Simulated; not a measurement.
# RhPb at 3 levels of theory: results, times and hardware

The system is a crystal of composition RhPb. A relaxation of cell and atoms at the r²SCAN level (6 atoms, 6×6×6 k mesh) took 80 s, on 2 threads of an Arm Neoverse V2.

Starting cell: 6 atoms, space group P6/mmm, edges of 5.678, 5.678 and 4.428 Å, angles of 90°, 90° and 120°, 20.61 Å³ per atom. Relaxations of cell and atoms, computed with an electronic-structure code. Settings: no spin polarisation.

| Method | Basis | k mesh | Relaxed volume (Å³/atom) | Gap (eV) | Wall time | Hardware | Notes |
| --- | --- | --- | --- | --- | --- | --- | --- |
| LDA | PAW, 420 eV | 6×6×6 | 20.07 | none | 42 s | 2 threads, Arm Neoverse V2 | also fields on a grid |
| PBE | PAW, 420 eV | 6×6×6 | 21.59 | none | 44 s | 2 threads, Arm Neoverse V2 | also fields on a grid |
| r²SCAN | PAW, 500 eV | 6×6×6 | 20.96 | none | 80 s | 2 threads, Arm Neoverse V2 | also fields on a grid |
| r²SCAN | PAW, 500 eV | 9×9×8 | 20.94 | none | 62 s | 4 threads, Arm Neoverse V2 |  |

No ratio to PBE is drawn for r²SCAN (6×6×6 mesh) or r²SCAN (9×9×8 mesh), since the runs differ in hardware or settings.

The r²SCAN (6×6×6 mesh) run was launched with `dft run input.yaml --threads 2 --pin off --max-ram 5632MiB --backend cpu --events-out ev --progress --plain --runs-dir out`.

Times are wall-clock times, each measured once on a host shared with other jobs, which makes it rough. The program was a development build of December 2026, and later builds may differ in speed. Results belong to these settings; their convergence is not shown here.
